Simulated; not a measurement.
# How long does r²SCAN take for AlSnSi2H6?

AlSnSi2H6 has 10 atoms, and is taken here with a charge of +1 and with spin multiplicity 1. A run at the r²SCAN-D4/def2-SVP level (110 basis functions) needed 2.0 s, on 2 threads of an Intel Xeon 6975P-C (Granite Rapids). Every run below took under ten seconds.

Neighbour distances include: Sn–Si 2.71 Å, Si–Si 2.48 Å, Al–Si 2.45 Å, Sn–H 2.10 Å. No bond of normal length joins AlSnSi2H5 and H, which come within 2.03 Å. Single points, run with an electronic-structure code. Each run used 2 threads of an Intel Xeon 6975P-C (Granite Rapids).
- r²SCAN-D4 (def2-SVP, 110 functions; no search from other starts; core potential): 2.0 s; energy −1038.60624 hartree, HOMO–LUMO gap 0.78 eV
- HF (STO-3G, 60 functions): 0.83 s; energy −6776.54879 hartree

No cost ratio is given, since the runs differ in settings.

The r²SCAN-D4/def2-SVP run was launched with `dft run input.yaml --threads 2 --pin off --max-ram 4350MiB --events-out events.jsonl --progress --plain --runs-dir runs`.

Each time is the wall time of a single run on a shared host, where other jobs can slow it. The times of the program are those of a development build of December 2026. Unless noted, its times include a search for a lower state from other starts. The results hold for the settings shown, and need not be converged.
